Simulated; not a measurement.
# The cost of calculations on C8H24Ge3

C8H24Ge3 has 35 atoms, and is taken here with a charge of −1 and with spin multiplicity 2. A run at the PBE0-D4/def2-SVP level (328 basis functions) took 2.2 min, on 4 threads of an Arm Neoverse V1. Every run below took under five minutes.

Neighbour distances: Ge–Ge 2.43 Å, Ge–C 1.97 Å, C–H 1.10 Å. Single points, computed with an electronic-structure code. Settings: def2-SVP (328 functions); unrestricted; no search from other starts. Hardware for each run: 4 threads of an Arm Neoverse V1.
- PBE-D4 (started from an earlier run): 31 s; energy −6547.92305 hartree
- PBE0-D4: 2.2 min; energy −6548.15996 hartree

No ratio is drawn from the two times, since the runs differ in settings. The highest filled level lies above zero in at least one run, where the extra charge is then held only by the finite basis.

The PBE0-D4 run was launched with `dft run in.yaml --threads 4 --pin off --events-out ev --progress --plain --max-ram 6963MiB`.

Each time is the wall time of a single run on a host shared with other jobs, which makes it rough. The program was a development build of December 2026, and later builds may differ in speed. The results hold for the settings shown, and need not be converged.
